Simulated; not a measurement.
The cost of calculations on C3H6O

C3H6O has 10 atoms, and is taken here with a charge of +1 and with spin multiplicity 2. A run at the MP2/def2-QZVPP level (404 basis functions) took 51 s, on 4 threads of an Intel Xeon at 2.5 GHz (Skylake/Cascade Lake). Every run below took under ten minutes.

Neighbour distances: C–O 1.29 Å, C–C 1.47 to 1.48 Å, O–H 0.97 Å, C–H 1.08 to 1.09 Å. Single points, run with an electronic-structure code. Settings: unrestricted. Each run used 4 threads of an Intel Xeon at 2.5 GHz (Skylake/Cascade Lake).

Method     Basis                       Energy (hartree)  Correlation energy (hartree)  Wall time  Notes
LDA        def2-TZVPP                  −191.21676        –                             4.4 s
PBE-D4     def2-TZVPP                  −192.63742        –                             3.7 s
r²SCAN-D4  def2-TZVPP                  −192.76673        –                             6.6 s
B3LYP-D4   def2-TZVPP                  −192.88339        –                             5.3 s
PBE0-D4    def2-SVP (86 functions)     −192.43161        –                             3.5 s
ωB97M-V    def2-TZVPP                  −192.78263        –                             17 s
B2PLYP     def2-TZVPP                  −192.70819        –                             17 s       4 frozen orbitals
MP2        def2-QZVPP (404 functions)  −192.46755        −0.74536                      51 s       4 frozen orbitals
CCSD(T)    def2-TZVPP                  −192.47516        −0.76182                      5.2 min    4 frozen orbitals

No ratio to PBE-D4/def2-TZVPP is drawn for the higher levels, because of different settings or searches for a lower state.

The MP2/def2-QZVPP run was launched with:
    dft run input.yaml --threads 4 --pin off --max-ram 10240MiB --backend cpu --events-out ev --progress --plain --runs-dir out

Times are wall-clock times, each measured once on a shared host, where other jobs can slow it. The program was a development build of December 2026, and later builds may differ in speed. Unless noted, its times include a search for a lower state from other starts. The results hold for the settings shown, and need not be converged.
